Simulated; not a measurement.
# What r²SCAN and PBE0 cost for C4H7GaO2

C4H7GaO2 (SMILES [CH3][GaH-]1[O]C=CC=[O+]1) has 14 atoms, and is taken here as neutral and with spin multiplicity 3, which need not be its ground state. A run at the PBE0/def2-SVPD level (220 basis functions) finished in 11 s, on 4 threads of an Arm Neoverse V2.

Neighbour distances include: Ga–O 1.97 Å, Ga–C 1.96 Å, C–O 1.27 Å, C–C 1.40 Å. Single point, computed with an electronic-structure code. Settings: def2-SVPD (220 functions); unrestricted. PBE0 took 11 s on 4 threads of an Arm Neoverse V2. Result: energy −2230.82157 hartree.

Another geometry was used too. Neighbour distances include: Ga–O 1.98 Å, Ga–C 2.02 Å, C–O 1.26 Å, C–C 1.39 Å. Single point, run with an electronic-structure code. Settings: def2-SVP (151 functions); unrestricted; no search from other starts. r²SCAN-D4 took 4.8 s on 4 threads of an Arm Neoverse V2. Result: energy −2231.22874 hartree.

The PBE0/def2-SVPD run was launched with `dft run input.yaml --threads 4 --pin off --max-ram 7830MiB --events-out events.jsonl --progress --plain --runs-dir runs`.

Each time is the wall time of a single run on a shared host, where other jobs can slow it. The program was a development build of December 2026, and later builds may differ in speed. Unless noted, its times include a search for a lower state from other starts. The results hold for the settings shown, and need not be converged.
